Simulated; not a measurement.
# How long does r²SCAN take for NaTiCu3Se4?

The system is a crystal of composition NaTiCu3Se4. A run at the r²SCAN level (9 atoms, 4×4×4 k mesh) finished in 59 s, on 2 threads of an Arm Neoverse V1. Every run below took under five minutes.

Cell: 9 atoms, space group P-43m, edges of 5.894 Å, angles of 90°, 22.76 Å³ per atom. Single points with forces, stress, Bader charges and fields on a grid, computed with an electronic-structure code. Settings: plane waves to 500 eV with PAW; a 4×4×4 k mesh; no spin polarisation. Each run used 2 threads of an Arm Neoverse V1.

| Method | Gap (eV) | Pressure (GPa) | Largest force (eV/Å) | Wall time |
| --- | --- | --- | --- | --- |
| PBE | 1.37 | 0.4 | 0.004 | 55 s |
| r²SCAN | 1.55 | −1.1 | 0.169 | 59 s |

No cost ratio is given, since the runs differ in settings. The gap is 0.18 eV wider with r²SCAN than with PBE.

The r²SCAN run was launched with `dft run input.yaml --threads 2 --pin off --max-ram 4096MiB --backend cpu --events-out ev --progress --plain --runs-dir out`.

Times are wall-clock times, each measured once on a host shared with other jobs, which makes it rough. The times of the program are those of a development build of December 2026. Gaps are read on the k mesh, which can miss the band edges. The results hold for the settings shown, and need not be converged.
